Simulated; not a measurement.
# SiNH6F3 at 2 levels of theory: results, times and hardware

SiNH6F3 has 11 atoms, and is taken here as neutral and with spin multiplicity 1. A geometry optimisation at the B3LYP-D4/def2-SVP level (104 basis functions) needed 30 s, on 2 threads of an Arm Neoverse V2.

Neighbour distances at the start: Si–F 1.62 to 1.63 Å, Si–H 1.44 to 1.48 Å, F–H 0.92 Å, N–H 1.02 Å. No bond of normal length joins SiH2F2, NH3 and HF, which come within 1.75 Å. Geometry optimisation, run with an electronic-structure code. Settings: def2-SVP (104 functions). B3LYP-D4 took 30 s on 2 threads of an Arm Neoverse V2. Result: energy −647.17662 hartree, dipole 5.11 D.

Neighbour distances at the start: Si–F 1.65 to 1.67 Å, Si–H 1.45 to 1.49 Å, F–H 0.92 Å, N–H 1.03 Å. No bond of normal length joins SiH2F2, HF and NH3, which come within 1.93 Å. Geometry optimisation, computed with an electronic-structure code. Settings: cc-pVDZ (104 functions). PBE-D4 took 30 s on 2 threads of an Arm Neoverse V1. Result: energy −647.00972 hartree, dipole 6.69 D.

The B3LYP-D4/def2-SVP run was launched with `dft run input.yaml --threads 2 --pin off --max-ram 3072MiB --backend cpu --events-out ev --progress --plain --runs-dir out`.

Times are wall-clock times, each measured once on a host shared with other jobs, which makes it rough. The program was a development build of December 2026, and later builds may differ in speed. Unless noted, its times include a search for a lower state from other starts. The results hold for the settings shown, and need not be converged.
